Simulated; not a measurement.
# What r²SCAN and CCSD(T) cost for C4H2Li

C4H2Li (SMILES [CH]1[C]2[C]3[CH][Li]123) has 7 atoms, and is taken here as neutral and with spin multiplicity 2. A run at the CCSD(T)/def2-SVP level (75 basis functions) finished in 16 s, on 1 thread of an Arm Neoverse V1. Every run below took under a minute.

Neighbour distances: C–C 1.28 to 1.35 Å, Li–C 2.03 to 2.26 Å, C–H 1.10 Å. Single points, run with an electronic-structure code. Settings: unrestricted. Each one ran with 1 thread of an Arm Neoverse V1.

| Method | Basis | Energy (hartree) | Correlation energy (hartree) | Dipole (D) | Wall time | Notes |
| --- | --- | --- | --- | --- | --- | --- |
| PBE0 | def2-TZVPD (183 functions) | −160.84399 | – | 2.86 | 14 s | also forces |
| MP2 | def2-TZVPP (171 functions) | −160.60709 | −0.62133 | – | 17 s | 4 frozen orbitals |
| CCSD(T) | def2-SVP (75 functions) | −160.36965 | −0.56292 | – | 16 s | 4 frozen orbitals |

No ratio to PBE0/def2-TZVPD is drawn for MP2/def2-TZVPP or CCSD(T)/def2-SVP, since the runs differ in settings. ⟨S²⟩ of the unrestricted determinant reaches 1.22, against 0.75 for a pure spin state. The T1 diagnostic reaches 0.059, so coupled cluster is less dependable here than usual.

Another geometry was used too. Neighbour distances: C–C 1.24 to 1.34 Å, Li–C 2.14 to 2.51 Å, C–H 1.06 to 1.07 Å. Single point, run with an electronic-structure code. Settings: def2-SVP (75 functions); unrestricted; no search from other starts. r²SCAN-D4 took 4.5 s on 1 thread of an Arm Neoverse V1. Result: energy −160.77705 hartree.

The CCSD(T)/def2-SVP run was launched with `dft run input.yaml --threads 1 --pin off --max-ram 2610MiB --events-out events.jsonl --progress --plain --runs-dir runs`.

Each time is the wall time of a single run on a shared host, where other jobs can slow it. The program was a development build of December 2026, and later builds may differ in speed. Unless noted, its times include a search for a lower state from other starts. The results hold for the settings shown, and need not be converged.
